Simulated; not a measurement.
# In2Se3: results and run times by method

In2Se3 has 5 atoms, and is taken here as neutral and with spin multiplicity 1. A run at the CCSD(T)/def2-SVP level (148 basis functions) took 75 s, on 4 threads of an Arm Neoverse V1, building on an earlier run.

Neighbour distances: In–Se 2.57 to 2.70 Å, Se–Se 2.33 Å. Single points, computed with an electronic-structure code. Settings: no search from other starts; core potential; started from an earlier run. Hardware for each run: 4 threads of an Arm Neoverse V1.
- PBE-D4 (def2-TZVP, 244 functions; also forces): 6.5 s; energy −7584.06001 hartree, HOMO–LUMO gap 0.56 eV, dipole 0.43 D
- r²SCAN-D4 (def2-TZVP, 244 functions): 11 s; energy −7585.22039 hartree, HOMO–LUMO gap 0.66 eV
- PBE0-D4 (def2-TZVP, 244 functions): 15 s; energy −7584.26386 hartree, HOMO–LUMO gap 1.96 eV
- ωB97X-V (def2-TZVP, 244 functions): 26 s; energy −7584.35886 hartree, HOMO–LUMO gap 5.03 eV
- PBE-QIDH (def2-TZVP, 244 functions; 35 frozen orbitals): 16 s; energy −7582.88242 hartree
- CCSD(T) (def2-SVP, 148 functions; 35 frozen orbitals): 75 s; energy −7578.09199 hartree, correlation energy −0.91136 hartree

No ratio to PBE-D4/def2-TZVP is drawn for the higher levels, since the runs differ in settings.

The CCSD(T)/def2-SVP run was launched with `dft run in.yaml --threads 4 --pin off --events-out ev --progress --plain --max-ram 4787MiB`.

Each time is the wall time of a single run on a shared host, where other jobs can slow it. The program was a development build of December 2026, and later builds may differ in speed. The results hold for the settings shown, and need not be converged.
